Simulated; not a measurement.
# What r²SCAN and PBE0 cost for C4H9Ag

C4H9Ag (SMILES CC(C)[CH2][Ag]) has 14 atoms, and is taken here as neutral and with spin multiplicity 3, which need not be its ground state. A run at the PBE0/def2-SVPD level (186 basis functions) finished in 17 s, on 2 threads of an Intel Xeon at 2.5 GHz (Skylake/Cascade Lake). Every run below took under a minute.

Neighbour distances: Ag–C 2.11 Å, C–C 1.52 Å, C–H 1.10 to 1.11 Å. Single point, computed with an electronic-structure code. Settings: def2-SVPD (186 functions); unrestricted; core potential. PBE0 took 17 s on 2 threads of an Intel Xeon at 2.5 GHz (Skylake/Cascade Lake). Result: energy −304.38697 hartree.

Another geometry was used too. Neighbour distances: Ag–C 2.18 Å, C–C 1.53 to 1.54 Å, C–H 1.09 to 1.10 Å. Single point, run with an electronic-structure code. Settings: def2-SVP (132 functions); unrestricted; no search from other starts; core potential. r²SCAN-D4 took 9.0 s on 2 threads of an Intel Xeon at 2.5 GHz (Skylake/Cascade Lake). Result: energy −304.52914 hartree.

The PBE0/def2-SVPD run was launched with `dft run input.yaml --threads 2 --pin off --max-ram 4350MiB --events-out events.jsonl --progress --plain --runs-dir runs`.

Times are wall-clock times, each measured once on a shared host, where other jobs can slow it. The program was a development build of December 2026, and later builds may differ in speed. Unless noted, its times include a search for a lower state from other starts. The results hold for the settings shown, and need not be converged.
